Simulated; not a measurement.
# What r²SCAN and CCSD(T) cost for BN5H6

BN5H6 (SMILES [N-]=[NH+]B(N)NN) has 12 atoms, and is taken here as neutral and with spin multiplicity 1. A run at the CCSD(T)/def2-SVP level (114 basis functions) finished in 12 s, on 2 threads of an Intel Xeon Platinum 8488C (Sapphire Rapids). Every run below took under a minute.

Neighbour distances: N–N 1.22 to 1.39 Å, B–N 1.40 to 1.52 Å, N–H 1.01 to 1.06 Å. Single points, computed with an electronic-structure code. Each run used 2 threads of an Intel Xeon Platinum 8488C (Sapphire Rapids).
- MP2 (def2-TZVPP, 270 functions; 6 frozen orbitals): 8.4 s; energy −301.64471 hartree, correlation energy −1.11115 hartree
- CCSD(T) (def2-SVP, 114 functions; 6 frozen orbitals): 12 s; energy −301.15370 hartree, correlation energy −0.97293 hartree

No ratio is drawn from the two times, since the runs differ in settings.

Another geometry was used too. Neighbour distances: N–N 1.21 to 1.42 Å, B–N 1.39 to 1.50 Å, N–H 1.00 to 1.08 Å. Single point, run with an electronic-structure code. Settings: def2-SVP (114 functions); no search from other starts. r²SCAN-D4 took 1.2 s on 2 threads of an Intel Xeon Platinum 8488C (Sapphire Rapids). Result: energy −301.79978 hartree.

The CCSD(T)/def2-SVP run was launched with `dft run input.yaml --threads 2 --pin off --max-ram 4350MiB --events-out events.jsonl --progress --plain --runs-dir runs`.

Each time is the wall time of a single run on a shared host, where other jobs can slow it. The times of the program are those of a development build of December 2026. Unless noted, its times include a search for a lower state from other starts. The results hold for the settings shown, and need not be converged.
